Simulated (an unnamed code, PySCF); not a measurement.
# How long does CCSD(T) take for C6H9N?

C6H9N (SMILES Cc1cccn1C) has 16 atoms, and is taken here as neutral and with spin multiplicity 1. A run at the CCSD(T)/def2-SVP level (143 basis functions) finished in 15 s in the unnamed code, on 2 threads of an Intel Xeon 6975P-C (Granite Rapids). Every run below took under a minute.

Neighbour distances: C–N 1.37 to 1.44 Å, C–C 1.38 to 1.49 Å, C–H 1.09 to 1.10 Å. Single points, run with the unnamed code. Hardware for each run: 2 threads of an Intel Xeon 6975P-C (Granite Rapids).

| Method | Basis | Energy (hartree) | Correlation energy (hartree) | Wall time | Notes |
| --- | --- | --- | --- | --- | --- |
| MP2 | def2-TZVPP (343 functions) | −288.18159 | −1.19765 | 9.3 s | 7 frozen orbitals |
| CCSD(T) | def2-SVP (143 functions) | −287.74996 | −1.07698 | 15 s | 7 frozen orbitals |

No ratio is drawn from the two times, since the runs differ in settings.

Another geometry was used too. Neighbour distances: C–N 1.36 to 1.43 Å, C–C 1.37 to 1.49 Å, C–H 1.07 to 1.09 Å. NMR calculation with field gradients, computed with PySCF 2.14.0 (with in-house routines). Settings: pcSseg-1 (164 functions); density fitting; PBE0. Result: mean C shielding 98.8 ppm, mean H shielding 27.68 ppm, HOMO–LUMO gap 7.02 eV.

Neighbour distances: C–N 1.36 to 1.43 Å, C–C 1.37 to 1.49 Å, C–H 1.07 to 1.09 Å. Single point, run with the unnamed code. Settings: def2-SVP (143 functions); no search from other starts. r²SCAN-D4 took 1.6 s on 2 threads of an Intel Xeon 6975P-C (Granite Rapids). Result: energy −288.41617 hartree, HOMO–LUMO gap 5.43 eV.

The CCSD(T)/def2-SVP run was launched with `dft run input.yaml --threads 2 --pin off --max-ram 5220MiB --events-out events.jsonl --progress --plain --runs-dir runs`.

Times are wall-clock times, each measured once on a shared host, where other jobs can slow it. The unnamed code was a development build of December 2026, and later builds may differ in speed. Unless noted, its times include a search for a lower state from other starts. Results belong to these settings; their convergence is not shown here.
